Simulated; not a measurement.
# What r²SCAN and CCSD(T) cost for C3H9FGeSi

C3H9FGeSi has 15 atoms, and is taken here as neutral and with spin multiplicity 1. A run at the CCSD(T)/def2-SVP level (151 basis functions) finished in 47 s, on 4 threads of an Arm Neoverse V1. Every run below took under a minute.

Neighbour distances include: Ge–Si 2.72 Å, Ge–F 1.78 Å, Ge–C 1.95 to 1.99 Å, Si–C 1.92 Å. Single points, run with an electronic-structure code. Each run used 4 threads of an Arm Neoverse V1.

| Method | Basis | Energy (hartree) | Correlation energy (hartree) | Wall time | Notes |
| --- | --- | --- | --- | --- | --- |
| MP2 | def2-TZVPP (340 functions) | −2583.88461 | −1.15147 | 14 s | 18 frozen orbitals |
| CCSD(T) | def2-SVP (151 functions) | −2583.12481 | −1.01958 | 47 s | 18 frozen orbitals |

No cost ratio is given, since the runs differ in settings.

Another geometry was used too. Neighbour distances include: Ge–Si 2.78 Å, Ge–F 1.80 Å, Ge–C 2.00 to 2.01 Å, Si–C 1.92 Å. Single point, computed with an electronic-structure code. Settings: def2-SVP (151 functions); no search from other starts. r²SCAN-D4 took 2.6 s on 4 threads of an Arm Neoverse V1. Result: energy −2585.45566 hartree.

The CCSD(T)/def2-SVP run was launched with `dft run input.yaml --threads 4 --pin off --max-ram 7830MiB --events-out events.jsonl --progress --plain --runs-dir runs`.

Times are wall-clock times, each measured once on a host shared with other jobs, which makes it rough. The times of the program are those of a development build of December 2026. Unless noted, its times include a search for a lower state from other starts. The results hold for the settings shown, and need not be converged.
